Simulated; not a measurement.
# BeI2: results and run times by method

The system is a crystal of composition BeI2. A run at the r²SCAN level (6 atoms, 12×12×2 k mesh) took 22 s, on 2 threads of an Arm Neoverse V1. Every run below took under five minutes.

Cell: 6 atoms, space group P6_3/mmc, edges of 3.784, 3.784 and 14.039 Å, angles of 90°, 90° and 120°, 29.02 Å³ per atom. Single points with forces, stress and bands on a path, computed with an electronic-structure code. Settings: a 12×12×2 k mesh; no spin polarisation. Each run used 2 threads of an Arm Neoverse V1.
- PBE (plane waves to 420 eV with PAW): 11 s; gap 1.16 eV, pressure 0.7 GPa, largest force 0.090 eV/Å
- r²SCAN (plane waves to 500 eV with PAW): 22 s; gap 1.49 eV, pressure 0.7 GPa, largest force 0.035 eV/Å

No cost ratio is given, since the runs differ in settings.

Starting cell: 6 atoms, space group P6_3/mmc, edges of 3.742, 3.742 and 14.095 Å, angles of 90°, 90° and 120°, 28.48 Å³ per atom. Relaxation of cell and atoms, computed with an electronic-structure code. Settings: plane waves to 500 eV with PAW; a 12×12×2 k mesh; no spin polarisation. r²SCAN+rVV10 took 3.8 min on 2 threads of an Intel Xeon at 2.5 GHz (Skylake/Cascade Lake). Result: relaxed volume 29.03 Å³/atom, gap 1.46 eV.

The r²SCAN run was launched with `dft run input.yaml --threads 2 --pin off --max-ram 3686MiB --backend cpu --events-out ev --progress --plain --runs-dir out`.

Times are wall-clock times, each measured once on a shared host, where other jobs can slow it. The program was a development build of December 2026, and later builds may differ in speed. Gaps are read on the k mesh, which can miss the band edges. Results belong to these settings; their convergence is not shown here.
